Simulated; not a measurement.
# Timings for Sc2PN: PBE, HSE06 and more

The system is a crystal of composition Sc2PN. A run at the HSE06 level (4 atoms, 4×4×4 k mesh) finished in 12 s, on 4 threads of an Arm Neoverse V1. Every run below took under five minutes.

Cell: 4 atoms, space group R-3m, edges of 6.165 Å, angles of 32.1°, 14.71 Å³ per atom. Single points with forces and stress, computed with an electronic-structure code. Settings: no spin polarisation.

| Method | Basis | k mesh | Gap (eV) | Pressure (GPa) | Largest force (eV/Å) | Wall time | Hardware | Notes |
| --- | --- | --- | --- | --- | --- | --- | --- | --- |
| PBE | PAW, 420 eV | 8×8×8 | none | 0.5 | 0.066 | 12 s | 2 threads, Intel Xeon at 2.5 GHz (Skylake/Cascade Lake) | also bands on a path |
| r²SCAN | PAW, 500 eV | 8×8×8 | none | 0.0 | 0.004 | 23 s | 2 threads, Intel Xeon at 2.5 GHz (Skylake/Cascade Lake) | also bands on a path |
| HSE06 | PAW, 420 eV | 4×4×4 | none | −0.2 | 0.182 | 12 s | 4 threads, Arm Neoverse V1 |  |

No ratio to PBE is drawn for r²SCAN or HSE06, since the runs differ in hardware or settings.

Starting cell: 4 atoms, space group R-3m, edges of 6.196 Å, angles of 31.9°, 14.75 Å³ per atom. Relaxation of cell and atoms, computed with an electronic-structure code. Further output: fields on a grid. Settings: plane waves to 500 eV with PAW; an 8×8×8 k mesh; no spin polarisation. r²SCAN took 95 s on 2 threads of an Intel Xeon at 2.5 GHz (Skylake/Cascade Lake). Result: relaxed volume 14.71 Å³/atom, no gap.

The HSE06 run was launched with `dft run input.yaml --threads 4 --pin off --max-ram 3686MiB --backend cpu --events-out ev --progress --plain --runs-dir out`.

Each time is the wall time of a single run on a shared host, where other jobs can slow it. The program was a development build of December 2026, and later builds may differ in speed. The 4×4×4 mesh is coarse, and a denser one would cost more. The results hold for the settings shown, and need not be converged.
